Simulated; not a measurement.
How long does HSE06 take for Co2O2?

Co2O2 has 4 atoms, and is taken here as neutral and with spin multiplicity 1. A run at the HSE06-D4/def2-TZVP level (152 basis functions) took 2.6 s, on 4 threads of an Arm Neoverse V1, building on an earlier run.

Neighbour distances: Co–Co 2.52 Å, Co–O 1.84 Å, O–O 1.43 Å. Single points, computed with an electronic-structure code. Settings: def2-TZVP (152 functions); no search from other starts; started from an earlier run. Each run used 4 threads of an Arm Neoverse V1.

Method     Energy (hartree)  HOMO–LUMO gap (eV)  Dipole (D)  Wall time  Notes
PBE-D4     −2915.31873       –                   2.05        2.6 s      also forces
r²SCAN-D4  −2915.77570       0.14                –           4.8 s
HSE06-D4   −2915.19825       1.65                –           2.6 s
PBE0-D4    −2915.21496       2.43                –           3.7 s
ωB97M-V    −2915.65515       6.52                –           30 s

No ratio to PBE-D4 is drawn for the higher levels, since the runs differ in settings.

The HSE06-D4 run was launched with:
    dft run in.yaml --threads 4 --pin off --events-out ev --progress --plain --max-ram 3916MiB

Times are wall-clock times, each measured once on a host shared with other jobs, which makes it rough. The program was a development build of December 2026, and later builds may differ in speed. The results hold for the settings shown, and need not be converged.
